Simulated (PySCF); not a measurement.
# The cost of calculations on C6H10S

C6H10S (SMILES CCC1CC=CS1) has 17 atoms, and is taken here as neutral and with spin multiplicity 1. An NMR calculation at the PBE0/pcSseg-1 level (176 basis functions) finished in 25 s in PySCF, on 1 thread of an AMD EPYC 7R13 (Zen 3).

Neighbour distances: C–S 1.75 to 1.85 Å, C–C 1.32 to 1.53 Å, C–H 1.07 to 1.10 Å. NMR calculations, computed with PySCF 2.14.0 (with in-house routines). Settings: density fitting. Each one ran with 1 thread of an AMD EPYC 7R13 (Zen 3).

| Method | Basis | Mean C shielding (ppm) | Mean H shielding (ppm) | HOMO–LUMO gap (eV) | Wall time | Notes |
| --- | --- | --- | --- | --- | --- | --- |
| B97-D | pcSseg-1 (176 functions) | 113.7 | 29.08 | 4.31 | 19 s | continuum solvent, chloroform; also field gradients and a triplet excitation |
| PBE0 | pcSseg-1 (176 functions) | 118.1 | 29.06 | 6.25 | 25 s | also field gradients and fields on a grid |
| X3LYP | ANO-RCC-VDZP (152 functions) | 119.3 | 29.14 | 5.64 | 31 s |  |

No ratio to B97-D/pcSseg-1 is drawn for PBE0/pcSseg-1 or X3LYP/ANO-RCC-VDZP, since the runs differ in settings.

Each time is the wall time of a single run on a shared host, where other jobs can slow it. Results belong to these settings; their convergence is not shown here.
